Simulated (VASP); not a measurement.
# Timings for CuZn: PBE, r²SCAN and more

The system is a crystal of composition CuZn. A relaxation of cell and atoms at the r²SCAN level (2 atoms, 7×7×4 k mesh) needed 5.5 min in VASP, with 1 MPI rank on an Intel Xeon.

Starting cell: 2 atoms, space group Cmmm, edges of 2.591, 2.591 and 4.141 Å, angles of 90°, 90° and 109.9°, 13.07 Å³ per atom. Relaxations of cell and atoms, computed with VASP 6.6.1. Settings: no spin polarisation.

| Method | Basis | k mesh | Relaxed volume (Å³/atom) | Gap (eV) | Wall time | Hardware |
| --- | --- | --- | --- | --- | --- | --- |
| PBE | PAW (Cu, Zn), 600 eV | 18×18×10 | 13.07 | none | 45 min | 1 MPI rank, Intel Xeon 6975P-C (Granite Rapids) |
| PBEsol | PAW (Cu, Zn), 600 eV | 19×19×11 | 12.36 | none | 78 min | 1 MPI rank, AMD EPYC (Zen 5) |
| r²SCAN | PAW (Cu, Zn), 660 eV | 7×7×4 | 12.55 | none | 5.5 min | 1 MPI rank, Intel Xeon |

No ratio to PBE is drawn for r²SCAN, since the runs differ in hardware and settings. The time of r²SCAN includes a first relaxation with PBE, which took 71 s. A busy host probably lengthened the run of PBE.

Each step of the r²SCAN run was launched with `mpirun -np 1 vasp_std > vasp.out`.

Each time is the wall time of a single run on a host shared with other jobs, which makes it rough. The results hold for the settings shown, and need not be converged.
